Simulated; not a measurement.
# C2H2N2Si: results and run times by method

C2H2N2Si (SMILES N=C=C=[Si]=N) has 7 atoms, and is taken here as neutral and with spin multiplicity 1. A run at the r²SCAN-D4/def2-SVP level (84 basis functions) took 1.1 s, on 2 threads of an Arm Neoverse V2. Every run below took under ten seconds.

Neighbour distances include: Si–N 1.61 Å, Si–C 1.74 Å, C–N 1.22 Å, C–C 1.28 Å. Single points, run with an electronic-structure code. Each run used 2 threads of an Arm Neoverse V2.

| Method | Basis | Energy (hartree) | HOMO–LUMO gap (eV) | Wall time | Notes |
| --- | --- | --- | --- | --- | --- |
| r²SCAN-D4 | def2-SVP (84 functions) | −475.91501 | 3.41 | 1.1 s | no search from other starts |
| HF | STO-3G (31 functions) | −468.75049 | – | 0.10 s |  |

No ratio is drawn from the two times, since the runs differ in settings.

The r²SCAN-D4/def2-SVP run was launched with `dft run input.yaml --threads 2 --pin off --max-ram 5220MiB --events-out events.jsonl --progress --plain --runs-dir runs`.

Each time is the wall time of a single run on a host shared with other jobs, which makes it rough. The program was a development build of December 2026, and later builds may differ in speed. Unless noted, its times include a search for a lower state from other starts. The results hold for the settings shown, and need not be converged.
